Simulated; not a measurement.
# Timings for Sc3Ti4O: PBE and r²SCAN

The system is a crystal of composition Sc3Ti4O. A run at the r²SCAN level (8 atoms, 12×12×2 k mesh) took 28 s, on 1 thread of an Intel Xeon Platinum 8488C (Sapphire Rapids). Every run below took under a minute.

Cell: 8 atoms, space group P-3m1, edges of 3.055, 3.055 and 17.640 Å, angles of 90°, 90° and 120°, 17.82 Å³ per atom. Single points with forces and stress, computed with an electronic-structure code. Settings: a 12×12×2 k mesh; no spin polarisation. Hardware for each run: 1 thread of an Intel Xeon Platinum 8488C (Sapphire Rapids).
- PBE (plane waves to 420 eV with PAW): 14 s; no gap, pressure 0.1 GPa, largest force 0.024 eV/Å
- r²SCAN (plane waves to 500 eV with PAW): 28 s; no gap, pressure −0.5 GPa, largest force 0.100 eV/Å

No ratio is drawn from the two times, since the runs differ in settings.

The r²SCAN run was launched with `dft run input.yaml --threads 1 --pin off --max-ram 2560MiB --backend cpu --events-out ev --progress --plain --runs-dir out`.

Each time is the wall time of a single run on a shared host, where other jobs can slow it. The times of the program are those of a development build of December 2026. The results hold for the settings shown, and need not be converged.
